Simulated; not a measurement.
# How long does CCSD(T) take for CH2NSi?

CH2NSi has 5 atoms, and is taken here with a charge of +1 and with spin multiplicity 1. A run at the CCSD(T)/def2-TZVPP level (132 basis functions) needed 26 s, on 2 threads of an Intel Xeon Platinum 8488C (Sapphire Rapids). Every run below took under a minute.

Neighbour distances: Si–N 1.55 Å, Si–C 1.84 Å, N–H 1.01 Å, C–H 1.11 Å. Single points, computed with an electronic-structure code. Settings: def2-TZVPP (132 functions). Hardware for each run: 2 threads of an Intel Xeon Platinum 8488C (Sapphire Rapids).
- PBE-D4: 0.90 s; energy −382.83232 hartree
- r²SCAN-D4: 1.6 s; energy −383.00288 hartree
- B3LYP-D4: 1.1 s; energy −383.11042 hartree
- PBE0-D4: 0.95 s; energy −382.84255 hartree, HOMO–LUMO gap 2.62 eV
- ωB97M-V: 2.8 s; energy −383.02711 hartree
- CCSD(T) (7 frozen orbitals): 26 s; energy −382.45145 hartree, correlation energy −0.49006 hartree

On like hardware and at like settings, ωB97M-V took about 1.7 times as long as r²SCAN-D4, and CCSD(T) about 16 times. No ratio to r²SCAN-D4 is drawn for PBE0-D4, because of a very short run.

The CCSD(T) run was launched with `dft run in.yaml --threads 2 --pin off --events-out ev --progress --plain --max-ram 4352MiB`.

Each time is the wall time of a single run on a host shared with other jobs, which makes it rough. The times of the program are those of a development build of December 2026. Unless noted, its times include a search for a lower state from other starts. Results belong to these settings; their convergence is not shown here.
